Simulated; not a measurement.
# GaBSiH2: results and run times by method

GaBSiH2 has 5 atoms, and is taken here as neutral and with spin multiplicity 1. A run at the r²SCAN-D4/def2-SVP level (74 basis functions) took 2.8 s, on 1 thread of an Intel Xeon at 2.5 GHz (Skylake/Cascade Lake). Every run below took under ten seconds.

Neighbour distances: Ga–Si 2.60 Å, B–Si 1.84 Å, B–H 1.16 Å. No bond of normal length joins GaBSiH and H, which come within 2.09 Å. Single points, run with an electronic-structure code. Each run used 1 thread of an Intel Xeon at 2.5 GHz (Skylake/Cascade Lake).

| Method | Basis | Energy (hartree) | Wall time | Notes |
| --- | --- | --- | --- | --- |
| r²SCAN-D4 | def2-SVP (74 functions) | −2239.81664 | 2.8 s | no search from other starts |
| HF | STO-3G (34 functions) | −2211.67758 | 4.2 s |  |

No ratio is drawn from the two times, since the runs differ in settings.

The r²SCAN-D4/def2-SVP run was launched with `dft run input.yaml --threads 1 --pin off --max-ram 2610MiB --events-out events.jsonl --progress --plain --runs-dir runs`.

Times are wall-clock times, each measured once on a host shared with other jobs, which makes it rough. The program was a development build of December 2026, and later builds may differ in speed. Unless noted, its times include a search for a lower state from other starts. Results belong to these settings; their convergence is not shown here.
